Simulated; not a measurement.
What PBE and CCSDT(Q) cost for SiPHCl

SiPHCl has 4 atoms, and is taken here as neutral and with spin multiplicity 6, which need not be its ground state. A run at the CCSDT(Q)/cc-pVTZ level (116 basis functions) took 3.1 min, on one NVIDIA H100 GPU and 2 threads of an AMD EPYC 7R13 (Zen 3).

Neighbour distances: Si–Cl 2.07 Å, Si–P 2.28 Å, P–H 1.43 Å. Single points, computed with an electronic-structure code. Settings: unrestricted.

Method    Basis                    Energy (hartree)  Correlation energy (hartree)  Wall time  Hardware                                            Notes
LDA       cc-pVTZ (116 functions)  −1087.46783       –                             4.7 s      1 × NVIDIA H100 + 2 threads, AMD EPYC 7R13 (Zen 3)
PBE       cc-pVTZ (116 functions)  −1090.89658       –                             4.2 s      1 × NVIDIA H100 + 2 threads, AMD EPYC 7R13 (Zen 3)
r²SCAN    cc-pVTZ (116 functions)  −1091.31302       –                             6.0 s      1 × NVIDIA H100 + 2 threads, AMD EPYC 7R13 (Zen 3)
HF        cc-pVTZ (116 functions)  −1089.55248       –                             20 s       1 thread, AMD EPYC 7R13 (Zen 3)
B3LYP     cc-pVTZ (116 functions)  −1091.42797       –                             3.8 s      1 × NVIDIA H100 + 2 threads, AMD EPYC 7R13 (Zen 3)
PBE0      cc-pVTZ (116 functions)  −1090.98743       –                             3.0 s      1 × NVIDIA H100 + 2 threads, AMD EPYC 7R13 (Zen 3)
ωB97M-V   cc-pVTZ (116 functions)  −1091.30097       –                             6.0 s      1 × NVIDIA H100 + 2 threads, AMD EPYC 7R13 (Zen 3)
B2PLYP    cc-pVTZ (116 functions)  −1091.00047       –                             3.2 s      1 × NVIDIA H100 + 2 threads, AMD EPYC 7R13 (Zen 3)  15 frozen orbitals
MP2       cc-pVDZ (59 functions)   −1089.77166       −0.26867                      4.6 s      1 thread, Arm Neoverse V2                           15 frozen orbitals; also forces
RPA@PBE   cc-pVTZ (116 functions)  −1090.19820       −0.69683                      7.0 s      1 × NVIDIA H100 + 2 threads, AMD EPYC 7R13 (Zen 3)  15 frozen orbitals
CCSD(T)   cc-pVTZ (116 functions)  −1089.98022       −0.42771                      50 s       1 × NVIDIA H100 + 2 threads, AMD EPYC 7R13 (Zen 3)  15 frozen orbitals
CCSDT(Q)  cc-pVTZ (116 functions)  −1089.98405       −0.43154                      3.1 min    1 × NVIDIA H100 + 2 threads, AMD EPYC 7R13 (Zen 3)  15 frozen orbitals

No ratio to PBE/cc-pVTZ is drawn for the higher levels, because of different hardware or settings or searches for a lower state. CCSDT(Q)/cc-pVTZ lies 3.83 millihartree below CCSD(T)/cc-pVTZ.

The CCSDT(Q)/cc-pVTZ run was launched with:
    dft run in.yaml --threads 2 --pin off --events-out ev --progress --plain --max-ram 24576MiB --backend cuda --devices 0, --max-vram 18GiB

Each time is the wall time of a single run on a host shared with other jobs, which makes it rough. Other jobs may have used the GPU too. The times of the program are those of a development build of December 2026. Unless noted, its times include a search for a lower state from other starts. The results hold for the settings shown, and need not be converged.
